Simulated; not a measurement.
# Tl2BiSbTe4 at 4 levels of theory: results, times and hardware

The system is a crystal of composition Tl2BiSbTe4. A run at the HSE06 level (8 atoms, 2×4×2 k mesh) finished in 5.0 min, on 4 threads of an Arm Neoverse V1. Every run below took under ten minutes.

Cell: 8 atoms, space group P2/m, edges of 7.764, 4.482 and 8.227 Å, angles of 90°, 108.3° and 90°, 33.97 Å³ per atom. Single points with forces, stress and bands on a path, run with an electronic-structure code. Settings: no spin polarisation. Each one ran with 4 threads of an Arm Neoverse V1.
- PBE (plane waves to 420 eV with PAW; 4×6×4 mesh): 27 s; gap 0.18 eV, pressure 1.5 GPa, largest force 0.029 eV/Å
- r²SCAN (plane waves to 500 eV with PAW; 4×6×4 mesh): 41 s; gap 0.36 eV, pressure 0.9 GPa, largest force 0.019 eV/Å
- HSE06 (plane waves to 420 eV with PAW; 2×4×2 mesh): 5.0 min; gap 0.47 eV, pressure 0.5 GPa, largest force 0.211 eV/Å

No ratio to PBE is drawn for r²SCAN or HSE06, since the runs differ in settings.

Starting cell: 8 atoms, space group P2/m, edges of 7.741, 4.467 and 8.179 Å, angles of 90°, 108.4° and 90°, 33.55 Å³ per atom. Relaxation of cell and atoms, run with an electronic-structure code. Settings: plane waves to 500 eV with PAW; a 4×6×4 k mesh; no spin polarisation. r²SCAN+rVV10 took 2.5 min on 4 threads of an Arm Neoverse V1. Result: relaxed volume 33.97 Å³/atom, gap 0.33 eV.

The HSE06 run was launched with `dft run input.yaml --threads 4 --pin off --max-ram 5529MiB --backend cpu --events-out ev --progress --plain --runs-dir out`.

Times are wall-clock times, each measured once on a shared host, where other jobs can slow it. The times of the program are those of a development build of December 2026. Gaps are read on the k mesh, which can miss the band edges. Results belong to these settings; their convergence is not shown here.
